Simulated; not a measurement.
# Timings for C2H3F: PBE, CCSD(T) and more

C2H3F (SMILES C#C.F) has 6 atoms, and is taken here as neutral and with spin multiplicity 1. A run at the CCSD(T)/def2-TZVPPD level (165 basis functions) needed 21 s, on 2 threads of an Arm Neoverse V1. Every run below took under a minute.

Neighbour distances: C–C 1.20 Å, F–H 0.93 Å, C–H 1.07 Å. No bond of normal length joins HF and C2H2, which come within 2.17 Å. Single points, computed with an electronic-structure code. Hardware for each run: 2 threads of an Arm Neoverse V1.

| Method | Basis | Energy (hartree) | Correlation energy (hartree) | HOMO–LUMO gap (eV) | Wall time | Notes |
| --- | --- | --- | --- | --- | --- | --- |
| BLYP-D4 | def2-TZVPPD (165 functions) | −177.82891 | – | – | 1.2 s |  |
| PBE-D4 | def2-TZVPPD (165 functions) | −177.65893 | – | – | 1.7 s |  |
| B97M-V | def2-TZVPPD (165 functions) | −177.81992 | – | – | 4.6 s |  |
| r²SCAN-D4 | def2-TZVPPD (165 functions) | −177.76472 | – | – | 2.0 s |  |
| HF | STO-3G (18 functions) | −174.42508 | – | – | 0.05 s |  |
| HSE06-D4 | def2-TZVPPD (165 functions) | −177.65389 | – | – | 2.1 s |  |
| PBE0-D4 | def2-TZVPPD (165 functions) | −177.66276 | – | 9.16 | 1.4 s |  |
| ωB97M-V | def2-TZVPPD (165 functions) | −177.79664 | – | – | 4.1 s |  |
| B2PLYP | def2-TZVPPD (165 functions) | −177.74060 | – | – | 2.9 s | 3 frozen orbitals |
| MP2 | def2-QZVPPD (291 functions) | −177.55852 | −0.62915 | – | 8.5 s | 3 frozen orbitals |
| CCSD(T) | def2-TZVPPD (165 functions) | −177.54523 | −0.62313 | – | 21 s | 3 frozen orbitals |

At the same numerical settings on the same kind of machine, ωB97M-V/def2-TZVPPD took about 2.4 times as long as PBE-D4/def2-TZVPPD, B2PLYP/def2-TZVPPD about 1.7 times and CCSD(T)/def2-TZVPPD about 12 times. No ratio to PBE-D4/def2-TZVPPD is drawn for MP2/def2-QZVPPD, since the runs differ in settings.

The CCSD(T)/def2-TZVPPD run was launched with `dft run in.yaml --threads 2 --pin off --events-out ev --progress --plain --max-ram 5222MiB`.

Times are wall-clock times, each measured once on a host shared with other jobs, which makes it rough. The times of the program are those of a development build of December 2026. Unless noted, its times include a search for a lower state from other starts. The results hold for the settings shown, and need not be converged.
